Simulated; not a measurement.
The cost of calculations on GaBSiHF

GaBSiHF (SMILES [F][Ga]1[BH][Si]1) has 5 atoms, and is taken here as neutral and with spin multiplicity 1. A run at the CCSD(T)/def2-TZVP level (153 basis functions) finished in 35 s, on 1 thread of an Intel Xeon Platinum 8375C (Ice Lake). Every run below took under a minute.

Neighbour distances include: Ga–Si 2.29 Å, Ga–F 1.75 Å, Ga–B 2.24 Å, B–Si 1.85 Å. Single points, run with an electronic-structure code. Each one ran with 1 thread of an Intel Xeon Platinum 8375C (Ice Lake).

Method   Basis                       Energy (hartree)  Correlation energy (hartree)  HOMO–LUMO gap (eV)  Dipole (D)  Wall time  Notes
PBE0     def2-TZVPD (183 functions)  −2339.16918       –                             3.36                0.93        6.9 s      also forces
CCSD(T)  def2-TZVP (153 functions)   −2337.61758       −0.71760                      –                   –           35 s       16 frozen orbitals

No cost ratio is given, since the runs differ in settings.

Another geometry was used too. Neighbour distances include: Ga–Si 2.63 Å, Ga–F 1.81 Å, Ga–B 2.14 Å, B–Si 1.87 Å. Single point, run with an electronic-structure code. Settings: def2-SVP (83 functions); no search from other starts. r²SCAN-D4 took 1.7 s on 1 thread of an Intel Xeon Platinum 8375C (Ice Lake). Result: energy −2339.04799 hartree, HOMO–LUMO gap 0.84 eV.

The CCSD(T)/def2-TZVP run was launched with:
    dft run input.yaml --threads 1 --pin off --max-ram 2610MiB --events-out events.jsonl --progress --plain --runs-dir runs

Each time is the wall time of a single run on a host shared with other jobs, which makes it rough. The times of the program are those of a development build of December 2026. Unless noted, its times include a search for a lower state from other starts. Results belong to these settings; their convergence is not shown here.
